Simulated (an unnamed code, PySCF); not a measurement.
# CH9B2NO at 2 levels of theory: results, times and hardware

CH9B2NO (SMILES BCO[BH2-][NH3+]) has 14 atoms, and is taken here as neutral and with spin multiplicity 1. A run at the r²SCAN/pcseg-3 level (597 basis functions) took 14 s in the unnamed code, on 4 threads of an Arm Neoverse V1.

Neighbour distances include: C–O 1.40 Å, B–O 1.46 Å, B–N 1.66 Å, B–C 1.57 Å. NMR calculation with field gradients, run with PySCF 2.14.0 (with in-house routines). Settings: pcSseg-1 (130 functions); density fitting; PBE0. Result: mean C shielding 107.8 ppm, mean H shielding 27.21 ppm, HOMO–LUMO gap 5.29 eV.

Another geometry was used too. Neighbour distances include: C–O 1.41 Å, B–O 1.40 Å, B–N 1.81 Å, B–C 1.57 Å. Single point with forces, computed with the unnamed code. Settings: pcseg-3 (597 functions). r²SCAN took 14 s on 4 threads of an Arm Neoverse V1. Result: energy −223.16963 hartree, HOMO–LUMO gap 4.21 eV, dipole 4.82 D.

The r²SCAN/pcseg-3 run was launched with `dft run input.yaml --threads 4 --pin off --max-ram 10800MiB --backend cpu --events-out ev --progress --plain --runs-dir out`.

Times are wall-clock times, each measured once on a shared host, where other jobs can slow it. The unnamed code was a development build of December 2026, and later builds may differ in speed. Unless noted, its times include a search for a lower state from other starts. Results belong to these settings; their convergence is not shown here.
